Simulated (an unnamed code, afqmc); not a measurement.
# BPH at 15 levels of theory: results, times and hardware

BPH has 3 atoms, and is taken here as neutral and with spin multiplicity 2. A run at the CCSD(T)/def2-QZVPP level (157 basis functions) needed 13 s in the unnamed code, on 4 threads of an Intel Xeon Platinum 8488C (Sapphire Rapids).

Neighbour distances: B–P 1.70 Å, P–H 1.53 Å. The geometry need not be a minimum. Single points, computed with the unnamed code.

| Method | Basis | Energy (hartree) | Correlation energy (hartree) | Wall time | Hardware | Notes |
| --- | --- | --- | --- | --- | --- | --- |
| PBE | 6-31G (24 functions) | −366.40924 | – | 0.45 s | 1 thread, Arm Neoverse V2 | unrestricted |
| r²SCAN | 6-31G (24 functions) | −366.56551 | – | 1.3 s | 1 thread, Arm Neoverse V2 | unrestricted |
| HF | 6-31G (24 functions) | −365.80692 | – | 0.18 s | 1 thread, Arm Neoverse V2 | unrestricted |
| B3LYP | 6-31G (24 functions) | −366.62509 | – | 0.63 s | 1 thread, Arm Neoverse V2 | unrestricted |
| PBE0 | 6-31G (24 functions) | −366.43718 | – | 0.66 s | 1 thread, Arm Neoverse V2 | unrestricted |
| ωB97M-V | 6-31G (24 functions) | −366.56325 | – | 3.0 s | 1 thread, Arm Neoverse V2 | unrestricted |
| B2PLYP | 6-31G (24 functions) | −366.41188 | – | 0.75 s | 1 thread, Arm Neoverse V2 | 6 frozen orbitals; unrestricted |
| MP2 | 6-31G* (36 functions) | −366.03701 | −0.18450 | 0.72 s | 1 thread, Arm Neoverse V1 | no frozen orbitals; restricted open-shell; also forces |
| RPA@PBE | 6-31G (24 functions) | −365.99078 | −0.20218 | 0.57 s | 1 thread, Arm Neoverse V2 | 6 frozen orbitals; unrestricted |
| MRCISD+Q(3,3) | 6-31G (24 functions) | −365.93433 | – | 0.75 s | 1 thread, Arm Neoverse V1 | frozen core; restricted open-shell |
| CCSD(T) | 6-31G (24 functions) | −365.93527 | −0.12834 | 0.69 s | 1 thread, Arm Neoverse V2 | 6 frozen orbitals; unrestricted |
| CCSD(T) | def2-QZVPP (157 functions) | −366.18051 | −0.27042 | 13 s | 4 threads, Intel Xeon Platinum 8488C (Sapphire Rapids) | 6 frozen orbitals; unrestricted |
| CCSDT(Q) | 6-31G (24 functions) | −365.93708 | −0.13015 | 3.0 s | 1 thread, Arm Neoverse V2 | 6 frozen orbitals; unrestricted |
| CCSDTQ | 6-31G (24 functions) | −365.93700 | −0.13007 | 32 s | 1 thread, Arm Neoverse V2 | 6 frozen orbitals; unrestricted |
| full CI | 6-31G (24 functions) | −365.93702 | – | 1.8 min | 1 thread, Arm Neoverse V2 | 6 frozen orbitals; restricted open-shell |

No ratio to PBE/6-31G is drawn for the higher levels, because of different hardware or settings or searches for a lower state. ⟨S²⟩ of the unrestricted determinant reaches 0.97, against 0.75 for a pure spin state. CCSDTQ/6-31G lies 1.73 millihartree below CCSD(T)/6-31G. The T1 diagnostic reaches 0.054, so coupled cluster is less dependable here than usual.

The geometry is the same as above. Single point, run with afqmc (an in-house AFQMC program). Settings: cc-pVDZ (37 functions); unrestricted; 9 correlated electrons; integrals made beforehand. AFQMC/HF (phaseless, with the HF trial state; statistical error 2.02 millihartree) result: energy −366.09931 hartree.

The CCSD(T)/def2-QZVPP run was launched with `dft run in.yaml --threads 4 --pin off --events-out ev --progress --plain --max-ram 9574MiB`.

Times are wall-clock times, each measured once on a shared host, where other jobs can slow it. The times of the unnamed code are those of a development build of December 2026. Unless noted, its times include a search for a lower state from other starts. Results belong to these settings; their convergence is not shown here.
